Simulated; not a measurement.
Timings for C4H3N3: r²SCAN, CCSD(T) and more

C4H3N3 (SMILES N#Cc1c[nH]cn1) has 10 atoms, and is taken here as neutral and with spin multiplicity 1. A run at the CCSD(T)/def2-SVP level (113 basis functions) took 13 s, on 2 threads of an Arm Neoverse V2.

Neighbour distances: C–N 1.17 to 1.38 Å, C–C 1.39 to 1.42 Å, N–H 1.01 Å, C–H 1.09 Å. Single points, computed with an electronic-structure code. Hardware for each run: 2 threads of an Arm Neoverse V2.

Method   Basis                       Energy (hartree)  Correlation energy (hartree)  HOMO–LUMO gap (eV)  Dipole (D)  Wall time  Notes
PBE0     def2-SVPD (164 functions)   −317.88181        –                             6.63                7.59        4.2 s      also forces
MP2      def2-TZVPP (259 functions)  −317.86752        −1.20345                      –                   –           7.2 s      7 frozen orbitals
CCSD(T)  def2-SVP (113 functions)    −317.35851        −1.05389                      –                   –           13 s       7 frozen orbitals

No ratio to PBE0/def2-SVPD is drawn for MP2/def2-TZVPP or CCSD(T)/def2-SVP, since the runs differ in settings.

Another geometry was used too. Neighbour distances: C–N 1.15 to 1.37 Å, C–C 1.38 to 1.41 Å, N–H 1.01 Å, C–H 1.07 Å. Single point, computed with an electronic-structure code. Settings: def2-SVP (113 functions); no search from other starts. r²SCAN-D4 took 1.8 s on 2 threads of an Arm Neoverse V2. Result: energy −318.04908 hartree.

The CCSD(T)/def2-SVP run was launched with:
    dft run input.yaml --threads 2 --pin off --max-ram 4350MiB --events-out events.jsonl --progress --plain --runs-dir runs

Each time is the wall time of a single run on a host shared with other jobs, which makes it rough. The program was a development build of December 2026, and later builds may differ in speed. Unless noted, its times include a search for a lower state from other starts. Results belong to these settings; their convergence is not shown here.
